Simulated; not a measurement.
# TlGaBr2: results and run times by method

The system is a crystal of composition TlGaBr2. A run at the r²SCAN level (8 atoms, 6×6×6 k mesh) needed 31 s, on 1 thread of an Intel Xeon 6975P-C (Granite Rapids). Every run below took under five minutes.

Cell: 8 atoms, space group I4_1/amd, edges of 8.026 Å, angles of 131.5°, 131.5° and 71°, 35.46 Å³ per atom. Single points with forces and stress, run with an electronic-structure code. Settings: a 6×6×6 k mesh; no spin polarisation. Hardware for each run: 1 thread of an Intel Xeon 6975P-C (Granite Rapids).

| Method | Basis | Gap (eV) | Pressure (GPa) | Largest force (eV/Å) | Wall time | Notes |
| --- | --- | --- | --- | --- | --- | --- |
| PBE | PAW, 420 eV | 1.98 | 0.0 | 0.002 | 2.0 min | also bands on a path, DOS, Bader charges, populations and fields on a grid |
| r²SCAN | PAW, 500 eV | 2.27 | −0.6 | 0.013 | 31 s |  |

No cost ratio is given, since the runs differ in settings.

The r²SCAN run was launched with `dft run input.yaml --threads 1 --pin off --max-ram 2560MiB --backend cpu --events-out ev --progress --plain --runs-dir out`.

Times are wall-clock times, each measured once on a shared host, where other jobs can slow it. The program was a development build of December 2026, and later builds may differ in speed. Gaps are read on the k mesh, which can miss the band edges. Results belong to these settings; their convergence is not shown here.
